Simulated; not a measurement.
C2H3FGe2: results and run times by method

C2H3FGe2 (SMILES [CH2]1[CH]2[Ge-]3[F+][Ge]123) has 8 atoms, and is taken here as neutral and with spin multiplicity 1. A run at the CCSD(T)/def2-SVP level (121 basis functions) needed 69 s, on 2 threads of an AMD EPYC (Zen 3). Every run below took under five minutes.

Neighbour distances include: Ge–Ge 2.64 Å, Ge–F 2.00 to 2.04 Å, Ge–C 1.92 to 2.23 Å, C–C 1.44 Å. Single points, computed with an electronic-structure code. Each one ran with 2 threads of an AMD EPYC (Zen 3).

Method   Basis                       Energy (hartree)  Correlation energy (hartree)  HOMO–LUMO gap (eV)  Dipole (D)  Wall time  Notes
PBE0     def2-TZVPD (249 functions)  −4331.23493       –                             4.77                1.79        42 s       also forces
MP2      def2-TZVPP (231 functions)  −4328.77022       −1.06065                      –                   –           27 s       21 frozen orbitals
CCSD(T)  def2-SVP (121 functions)    −4327.90253       −0.93456                      –                   –           69 s       21 frozen orbitals

No ratio to PBE0/def2-TZVPD is drawn for MP2/def2-TZVPP or CCSD(T)/def2-SVP, since the runs differ in settings.

Another geometry was used too. Neighbour distances include: Ge–Ge 2.66 Å, Ge–F 2.10 to 2.17 Å, Ge–C 1.92 to 2.21 Å, C–C 1.46 Å. Single point, computed with an electronic-structure code. Settings: def2-SVP (121 functions); no search from other starts. r²SCAN-D4 took 9.3 s on 2 threads of an AMD EPYC (Zen 3). Result: energy −4331.11096 hartree.

The CCSD(T)/def2-SVP run was launched with:
    dft run input.yaml --threads 2 --pin off --max-ram 4350MiB --events-out events.jsonl --progress --plain --runs-dir runs

Each time is the wall time of a single run on a shared host, where other jobs can slow it. The times of the program are those of a development build of December 2026. Unless noted, its times include a search for a lower state from other starts. Results belong to these settings; their convergence is not shown here.
